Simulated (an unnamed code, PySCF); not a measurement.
# Timings for CH8Ge2: PBE0 and more

CH8Ge2 (SMILES [CH3][GeH2][GeH3]) has 11 atoms, and is taken here as neutral and with spin multiplicity 1. A TDDFT calculation at the PBE0/def2-SVPD level (160 basis functions) took 17 s in PySCF, on 1 thread of an AMD EPYC 7B13 (Zen 3).

Neighbour distances: Ge–Ge 2.38 Å, Ge–C 1.97 Å, Ge–H 1.50 to 1.51 Å, C–H 1.09 Å. TDDFT calculations with polarisability, computed with PySCF 2.14.0 (with in-house routines). Settings: def2-SVPD (160 functions); density fitting. Hardware for each run: 1 thread of an AMD EPYC 7B13 (Zen 3).
- BHandHLYP (1 singlet and 5 triplets): 12 s; lowest singlet excitation 7.57 eV, HOMO–LUMO gap 9.95 eV
- PBE0 (6 singlets and 2 triplets; also fields on a grid): 17 s; lowest singlet excitation 7.29 eV, HOMO–LUMO gap 8.40 eV

No ratio is drawn from the two times, since the runs differ in settings.

Neighbour distances at the start: Ge–Ge 2.40 Å, Ge–C 1.97 Å, Ge–H 1.54 to 1.56 Å, C–H 1.11 Å. Geometry optimisation, run with the unnamed code. Settings: def2-SVP (118 functions), PBE. Result: energy −4195.66303 hartree, dipole 0.90 D.

Times are wall-clock times, each measured once on a host shared with other jobs, which makes it rough. The unnamed code was a development build of December 2026. The results hold for the settings shown, and need not be converged.
